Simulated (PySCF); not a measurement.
# What HF and CCSD(T) cost for ScNH3OCl

ScNH3OCl (SMILES [NH2][Sc]([OH])[Cl]) has 7 atoms, and is taken here as neutral and with spin multiplicity 3, which need not be its ground state. A run at the CCSD(T)/def2-SVP level (92 basis functions) finished in 6.6 min in PySCF, on 1 thread of an Arm Neoverse V1. Every run below took under ten minutes.

Neighbour distances include: Sc–Cl 2.33 Å, Sc–O 1.85 Å, Sc–N 1.96 Å, O–H 0.95 Å. Single points, computed with PySCF 2.14.0. Settings: unrestricted. Each run used 1 thread of an Arm Neoverse V1.

| Method | Basis | Energy (hartree) | Correlation energy (hartree) | Dipole (D) | Wall time | Notes |
| --- | --- | --- | --- | --- | --- | --- |
| HF | 3-21G (64 functions) | −1343.78613 | – | 9.33 | 1.4 s |  |
| B3LYP | def2-SVP (92 functions) | −1352.41775 | – | 6.38 | 75 s |  |
| PBE0 | def2-SVP (92 functions) | −1351.90046 | – | 7.62 | 60 s |  |
| ωB97X | def2-SVP (92 functions) | −1352.34057 | – | 7.98 | 74 s |  |
| B2PLYP | def2-SVP (92 functions) | −1351.92651 | – | – | 56 s | 12 frozen orbitals |
| CCSD(T) | def2-SVP (92 functions) | −1350.79173 | −0.72748 | – | 6.6 min | 12 frozen orbitals |

With matching settings and hardware, B2PLYP/def2-SVP took about 0.75 times as long as B3LYP/def2-SVP, and CCSD(T)/def2-SVP about 5.3 times. A ratio under one can come from fewer iterations or a quieter host.

The CCSD(T)/def2-SVP run was launched with `OMP_NUM_THREADS=1 python calc.py`.

Each time is the wall time of a single run on a host shared with other jobs, which makes it rough. Results belong to these settings; their convergence is not shown here.
